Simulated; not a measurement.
# How long does CCSD(T) take for Si4S4?

Si4S4 has 8 atoms, and is taken here with a charge of +1 and with spin multiplicity 2. A run at the CCSD(T)/def2-SVP level (144 basis functions) needed 27 s, on 4 threads of an Intel Xeon 6975P-C (Granite Rapids), building on an earlier run.

Neighbour distances: Si–S 2.37 Å. Single points, computed with an electronic-structure code. Settings: no search from other starts. Each run used 4 threads of an Intel Xeon 6975P-C (Granite Rapids).

| Method | Basis | Energy (hartree) | Correlation energy (hartree) | Wall time | Notes |
| --- | --- | --- | --- | --- | --- |
| PBE-D4 | def2-TZVP (296 functions) | −2749.51058 | – | 8.0 s | unrestricted; started from an earlier run |
| PBE0-D4 | def2-TZVP (296 functions) | −2749.70562 | – | 32 s | unrestricted |
| B2PLYP | def2-TZVP (296 functions) | −2749.71406 | – | 28 s | 40 frozen orbitals; unrestricted; started from an earlier run |
| MP2 | cc-pVTZ (272 functions) | −2746.91809 | −1.10239 | 79 s | 40 frozen orbitals; restricted open-shell; also forces |
| CCSD(T) | def2-SVP (144 functions) | −2745.75663 | −0.94617 | 27 s | 40 frozen orbitals; unrestricted; started from an earlier run |

No ratio to PBE-D4/def2-TZVP is drawn for the higher levels, because of different settings or a start from an earlier run.

The CCSD(T)/def2-SVP run was launched with `dft run in.yaml --threads 4 --pin off --events-out ev --progress --plain --max-ram 4787MiB`.

Times are wall-clock times, each measured once on a host shared with other jobs, which makes it rough. The program was a development build of December 2026, and later builds may differ in speed. Results belong to these settings; their convergence is not shown here.
